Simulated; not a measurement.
# CH6FGaGe at 8 levels of theory: results, times and hardware

CH6FGaGe (SMILES [CH3][GaH][GeH2][F]) has 10 atoms, and is taken here as neutral and with spin multiplicity 1. A run at the CCSD(T)/def2-TZVPP level (242 basis functions) took 3.1 min, on 4 threads of an Arm Neoverse V2.

Neighbour distances include: Ga–Ge 2.46 Å, Ge–F 1.76 Å, Ga–C 1.96 Å, Ge–H 1.55 Å. Single points, run with an electronic-structure code. Each one ran with 4 threads of an Arm Neoverse V2.

| Method | Basis | Energy (hartree) | Correlation energy (hartree) | HOMO–LUMO gap (eV) | Dipole (D) | Wall time | Notes |
| --- | --- | --- | --- | --- | --- | --- | --- |
| PBE-D4 | def2-TZVPP (242 functions) | −4142.74940 | – | 3.59 | 2.21 | 2.1 s | also forces |
| r²SCAN-D4 | def2-TZVPP (242 functions) | −4143.42501 | – | 4.07 | 2.27 | 4.1 s | also forces |
| B3LYP-D4 | def2-TZVPP (242 functions) | −4143.62742 | – | 5.03 | 2.36 | 4.3 s | also forces |
| PBE0-D4 | def2-TZVPP (242 functions) | −4142.85246 | – | 5.49 | – | 3.0 s |  |
| ωB97X-V | def2-TZVPP (242 functions) | −4143.09842 | – | 9.62 | – | 7.5 s |  |
| B2PLYP | def2-TZVPP (242 functions) | −4142.68195 | – | – | – | 4.8 s | 20 frozen orbitals |
| MP2 | def2-QZVPP (472 functions) | −4141.06545 | −1.46473 | – | – | 20 s | 20 frozen orbitals |
| CCSD(T) | def2-TZVPP (242 functions) | −4140.48560 | −0.97434 | – | – | 3.1 min | 20 frozen orbitals |

On like hardware and at like settings, r²SCAN-D4/def2-TZVPP took about 2.0 times as long as PBE-D4/def2-TZVPP, and B3LYP-D4/def2-TZVPP about 2.1 times. No ratio to PBE-D4/def2-TZVPP is drawn for the other higher levels, since the runs differ in settings.

The CCSD(T)/def2-TZVPP run was launched with `dft run in.yaml --threads 4 --pin off --events-out ev --progress --plain --max-ram 10444MiB`.

Each time is the wall time of a single run on a host shared with other jobs, which makes it rough. The times of the program are those of a development build of December 2026. Unless noted, its times include a search for a lower state from other starts. The results hold for the settings shown, and need not be converged.
